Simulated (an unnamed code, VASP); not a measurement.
# GdP at 3 levels of theory: results, times and hardware

The system is a slab of composition GdP. A run at the HSE06-D3(BJ) level (2 atoms, 6×6×1 k mesh) needed 3.7 min in the unnamed code, on 4 threads of an AMD EPYC 9R45 (Zen 5).

Cell: 2 atoms, edges of 3.885, 3.885 and 28.000 Å, angles of 90°. Single points with forces, stress and populations, computed with VASP 6.6.1. Settings: a 10×10×1 k mesh; spin-polarised.

| Method | Basis | Gap (eV) | Net moment (μB) | Hardware | Notes |
| --- | --- | --- | --- | --- | --- |
| PBE-D3(BJ)+U | PAW (Gd, P), 520 eV | – | 6.98 | 1 MPI rank, AMD EPYC (Zen 5) | U = 6 eV on Gd; also fields on a grid |
| r²SCAN | PAW (Gd, P), 800 eV | none | 6.99 | 1 MPI rank, Intel Xeon |  |

The cell is the same as above. Single points with forces, stress, bands on a path, populations and fields on a grid, run with the unnamed code. Settings: spin-polarised. Each run used 4 threads of an AMD EPYC 9R45 (Zen 5).

| Method | Basis | k mesh | Gap (eV) | Net moment (μB) | Wall time |
| --- | --- | --- | --- | --- | --- |
| r²SCAN | PAW, 500 eV | 10×10×1 | none | 6.99 | 11 s |
| HSE06-D3(BJ) | PAW, 420 eV | 6×6×1 | none | 7.00 | 3.7 min |

No cost ratio is given, since the runs differ in settings.

The HSE06-D3(BJ) run was launched with `dft run input.yaml --threads 4 --pin off --max-ram 10240MiB --backend cpu --events-out ev --progress --plain --runs-dir out`.

Times are wall-clock times, each measured once on a host shared with other jobs, which makes it rough. The unnamed code was a development build of December 2026, and later builds may differ in speed. With spin, its times can include a search for a lower state. Some runs may not have reached the lowest state. The results hold for the settings shown, and need not be converged.
